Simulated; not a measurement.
How long does CCSD(T) take for H2Se2?

H2Se2 has 4 atoms, and is taken here with a charge of +1 and with spin multiplicity 2. A run at the CCSD(T)/def2-TZVPP level (124 basis functions) took 80 s, on 2 threads of an Arm Neoverse V2. Every run below took under five minutes.

Neighbour distances: Se–Se 2.32 Å, Se–H 1.47 Å. Single points, computed with an electronic-structure code. Settings: unrestricted. Each one ran with 2 threads of an Arm Neoverse V2.

Method     Basis                       Energy (hartree)  Correlation energy (hartree)  Wall time  Notes
PBE-D4     def2-TZVPP (124 functions)  −4803.26180       –                             5.5 s
r²SCAN-D4  def2-TZVPP (124 functions)  −4803.95101       –                             14 s
B3LYP-D4   def2-TZVPP (124 functions)  −4804.05179       –                             8.0 s
PBE0-D4    def2-TZVPP (124 functions)  −4803.40603       –                             8.5 s
ωB97M-V    def2-TZVPP (124 functions)  −4803.69316       –                             52 s
B2PLYP     def2-TZVPP (124 functions)  −4803.21051       –                             16 s       18 frozen orbitals
MP2        def2-QZVPP (238 functions)  −4801.75778       −1.11381                      40 s       18 frozen orbitals
CCSD(T)    def2-TZVPP (124 functions)  −4801.09957       −0.55130                      80 s       18 frozen orbitals

No ratio to PBE-D4/def2-TZVPP is drawn for the higher levels, because of different settings or searches for a lower state.

The CCSD(T)/def2-TZVPP run was launched with:
    dft run in.yaml --threads 2 --pin off --events-out ev --progress --plain --max-ram 4352MiB

Each time is the wall time of a single run on a shared host, where other jobs can slow it. The times of the program are those of a development build of December 2026. Unless noted, its times include a search for a lower state from other starts. The results hold for the settings shown, and need not be converged.
